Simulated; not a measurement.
# What r²SCAN and B3LYP cost for CH4AlF3

CH4AlF3 has 9 atoms, and is taken here as neutral and with spin multiplicity 1. A geometry optimisation at the B3LYP-D4/def2-SVP level (94 basis functions) took 37 s, on 2 threads of an AMD EPYC 7R43 (Zen 3).

Neighbour distances at the start: Al–F 1.65 to 1.67 Å, C–H 1.10 to 1.11 Å. No bond of normal length joins AlF3 and CH4, which come within 2.13 Å. Geometry optimisation, run with an electronic-structure code. Settings: def2-SVP (94 functions). B3LYP-D4 took 37 s on 2 threads of an AMD EPYC 7R43 (Zen 3). Result: energy −582.38498 hartree, dipole 2.82 D.

Neighbour distances at the start: Al–F 1.65 to 1.67 Å, C–H 1.10 to 1.11 Å. No bond of normal length joins AlF3 and CH4, which come within 2.13 Å. Geometry optimisation, computed with an electronic-structure code. Settings: def2-SVP (94 functions). r²SCAN-D4 took 19 s on 2 threads of an Intel Xeon 6975P-C (Granite Rapids). Result: energy −582.18078 hartree, dipole 3.16 D.

The B3LYP-D4 run was launched with `dft run input.yaml --threads 2 --pin off --max-ram 3072MiB --backend cpu --events-out ev --progress --plain --runs-dir out`.

Times are wall-clock times, each measured once on a host shared with other jobs, which makes it rough. The times of the program are those of a development build of December 2026. Unless noted, its times include a search for a lower state from other starts. Results belong to these settings; their convergence is not shown here.
